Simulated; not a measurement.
# Timings for Zn32Se31: PBEsol and HSE06

The system is a supercell of composition Zn32Se31 with a charge of −1 per cell. A run at the HSE06 level (63 atoms, 1×1×1 shifted k mesh) finished in 81 s, on one NVIDIA GB200 GPU and 8 threads of an Arm Neoverse V2. Every run below took under five minutes.

Cell: 63 atoms, edges of 11.267 Å, angles of 90°, 22.70 Å³ per atom. Single point with forces, populations and analysis of states, run with an electronic-structure code. Settings: plane waves to 420 eV with PAW; a 1×1×1 shifted k mesh; spin-polarised; symmetry off. HSE06 took 81 s on one NVIDIA GB200 GPU and 8 threads of an Arm Neoverse V2. Result: largest force 0.148 eV/Å.

At one k point in this cell, the results of HSE06 may be off.

Starting cell: 63 atoms, edges of 11.267 Å, angles of 90°, 22.70 Å³ per atom. Its atoms' positions may differ from those above. Relaxation of the atoms, computed with an electronic-structure code. Further output: populations. Settings: plane waves to 420 eV with PAW; a 1×1×1 shifted k mesh; spin-polarised; symmetry off. PBEsol took 15 s on one NVIDIA GB200 GPU and 8 threads of an Arm Neoverse V2. Result: gap 0.27 eV, net moment 1.00 μB.

The HSE06 run was launched with `dft run in.yaml --threads 8 --pin off --max-ram 118750MiB --runs-dir r --events-out ev --progress --plain --backend cuda --devices 0, --max-vram 170GiB`.

Times are wall-clock times, each measured once on a host shared with other jobs, which makes it rough. Other jobs may have used the GPU too. The program was a development build of December 2026, and later builds may differ in speed. With spin, its times can include a search for a lower state. Gaps lie between the cell's highest filled and lowest empty level on the k mesh. Results belong to these settings; their convergence is not shown here.
